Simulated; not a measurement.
# The cost of calculations on Sn2AsSe

The system is a crystal of composition Sn2AsSe. A run at the r²SCAN level (4 atoms, 12×12×6 k mesh) needed 1.8 min, on 1 thread of an Intel Xeon Platinum 8375C (Ice Lake).

Cell: 4 atoms, space group P-3m1, edges of 4.013, 4.013 and 7.426 Å, angles of 90°, 90° and 120°, 25.89 Å³ per atom. Single points with forces, stress, bands on a path, DOS, Bader charges and populations, computed with an electronic-structure code. Settings: a 12×12×6 k mesh; no spin polarisation. Hardware for each run: 1 thread of an Intel Xeon Platinum 8375C (Ice Lake).

| Method | Basis | Gap (eV) | Pressure (GPa) | Largest force (eV/Å) | Wall time | Notes |
| --- | --- | --- | --- | --- | --- | --- |
| LDA | PAW, 420 eV | none | −4.3 | 0.028 | 67 s | also fields on a grid |
| PBE | PAW, 420 eV | none | 0.0 | 0.005 | 74 s |  |
| r²SCAN | PAW, 500 eV | none | −1.4 | 0.086 | 1.8 min | also fields on a grid |

No ratio to PBE is drawn for r²SCAN, since the runs differ in settings.

The r²SCAN run was launched with `dft run input.yaml --threads 1 --pin off --max-ram 2560MiB --backend cpu --events-out ev --progress --plain --runs-dir out`.

Each time is the wall time of a single run on a shared host, where other jobs can slow it. The program was a development build of December 2026, and later builds may differ in speed. Results belong to these settings; their convergence is not shown here.
